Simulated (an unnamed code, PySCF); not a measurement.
# Timings for C2H8GeO3: PBE, CCSD(T) and more

C2H8GeO3 (SMILES C[CH2][Ge]([OH])([OH])[OH]) has 14 atoms, and is taken here as neutral and with spin multiplicity 1. A run at the CCSD(T)/def2-SVP level (142 basis functions) took 20 s in the unnamed code, on 8 threads of an Arm Neoverse V1.

Neighbour distances include: Ge–O 1.77 to 1.78 Å, Ge–C 1.93 Å, C–C 1.52 Å, O–H 0.96 Å. Single points, computed with the unnamed code. Each one ran with 8 threads of an Arm Neoverse V1.

| Method | Basis | Energy (hartree) | Correlation energy (hartree) | HOMO–LUMO gap (eV) | Dipole (D) | Wall time | Notes |
| --- | --- | --- | --- | --- | --- | --- | --- |
| BLYP-D4 | def2-TZVPP (315 functions) | −2383.93017 | – | 5.93 | – | 2.1 s |  |
| revPBE-D4 | def2-TZVPP (315 functions) | −2383.70550 | – | 6.09 | – | 2.0 s |  |
| B97M-V | def2-TZVPP (315 functions) | −2383.48393 | – | 6.70 | – | 8.5 s |  |
| r²SCAN-D4 | def2-TZVPP (315 functions) | −2383.77736 | – | 6.94 | 0.30 | 4.7 s | also forces |
| HSE06-D4 | def2-TZVPP (315 functions) | −2383.33393 | – | 7.70 | – | 3.7 s |  |
| PBE0-D4 | def2-TZVPP (315 functions) | −2383.34890 | – | 8.47 | – | 3.3 s |  |
| r²SCAN0-D4 | def2-TZVPP (315 functions) | −2383.71778 | – | 9.06 | – | 5.5 s |  |
| PBE-QIDH | def2-TZVPP (315 functions) | −2382.98141 | – | – | – | 6.5 s | 14 frozen orbitals |
| MP2 | def2-TZVPP (315 functions) | −2381.92348 | −1.33294 | – | – | 4.1 s | 14 frozen orbitals |
| RPA@PBE | def2-TZVPP (315 functions) | −2382.57636 | −2.07079 | – | – | 6.5 s | 14 frozen orbitals |
| CCSD(T) | def2-SVP (142 functions) | −2381.08421 | −1.14396 | – | – | 20 s | 14 frozen orbitals |

On like hardware and at like settings, PBE-QIDH/def2-TZVPP took about 3.0 times as long as BLYP-D4/def2-TZVPP, MP2/def2-TZVPP about 1.9 times and RPA@PBE/def2-TZVPP about 3.0 times. No ratio to BLYP-D4/def2-TZVPP is drawn for r²SCAN-D4/def2-TZVPP or CCSD(T)/def2-SVP, since the runs differ in settings.

Neighbour distances include: Ge–O 1.77 to 1.78 Å, Ge–C 1.93 Å, C–C 1.52 Å, O–H 0.96 Å. Single points, run with PySCF 2.14.0. Settings: density fitting. Each one ran with 2 threads of an Intel Xeon 6975P-C (Granite Rapids).

| Method | Basis | Energy (hartree) | Correlation energy (hartree) | HOMO–LUMO gap (eV) | Dipole (D) | Notes |
| --- | --- | --- | --- | --- | --- | --- |
| PBE-D4 | def2-TZVPP (315 functions) | −2383.28208 | – | 6.05 | 0.29 |  |
| r²SCAN-D4 | def2-TZVPP (315 functions) | −2383.77745 | – | 6.94 | 0.30 |  |
| B3LYP-D4 | def2-TZVPP (315 functions) | −2384.00832 | – | 7.87 | 0.29 |  |
| PBE-QIDH | def2-TZVPP (315 functions) | −2382.98133 | – | – | – | 14 frozen orbitals |
| MP2 | def2-TZVPP (315 functions) | −2381.92317 | −1.33274 | – | – | 14 frozen orbitals |
| CCSD(T) | def2-SVP (142 functions) | −2381.08445 | −1.14444 | – | – | 14 frozen orbitals |

The CCSD(T)/def2-SVP (unnamed code) run was launched with `dft run in.yaml --threads 8 --pin off --events-out ev --progress --plain --max-ram 18278MiB`.

Each time is the wall time of a single run on a shared host, where other jobs can slow it. The times of the unnamed code are those of a development build of December 2026. Unless noted, its times include a search for a lower state from other starts. The results hold for the settings shown, and need not be converged.
